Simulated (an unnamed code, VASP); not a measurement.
How long does r²SCAN take for Si8HBr31?

The system is a supercell of composition Si8HBr31. A run at the r²SCAN level (40 atoms, 2×2×2 k mesh) needed 19 min in VASP, on one NVIDIA H100 GPU and 4 MPI ranks on an AMD EPYC 7R13 (Zen 3).

Cell: 40 atoms, edges of 10.132, 13.400 and 10.239 Å, angles of 90°, 102.7° and 90°, 33.91 Å³ per atom. Single point with forces, stress and field gradients, computed with VASP 6.6.1. Settings: plane waves to 440 eV with PAW (Br, H, Si); a 2×2×2 k mesh; no spin polarisation. r²SCAN took 19 min on one NVIDIA H100 GPU and 4 MPI ranks on an AMD EPYC 7R13 (Zen 3). Result: gap 4.55 eV, pressure −0.3 GPa, largest force 0.247 eV/Å.

The time of r²SCAN includes a first step with PBE, which took 9.2 min. A busy host probably lengthened the run of r²SCAN.

Starting cell: 40 atoms, edges of 10.132, 13.400 and 10.239 Å, angles of 90°, 102.7° and 90°, 33.91 Å³ per atom. Its atoms' positions may differ from those above. Relaxation of the atoms, run with the unnamed code. Further output: populations and field gradients. Settings: plane waves to 420 eV with PAW; a 2×2×2 k mesh; no spin polarisation; PBE. Result: gap 3.98 eV.

Each step of the r²SCAN run was launched with:
    mpirun -np 4 vasp_std > vasp.out

Times are wall-clock times, each measured once on a host shared with other jobs, which makes it rough. Other jobs may have used the GPU too. The unnamed code was a development build of December 2026. Gaps lie between the cell's highest filled and lowest empty level on the k mesh. Results belong to these settings; their convergence is not shown here.
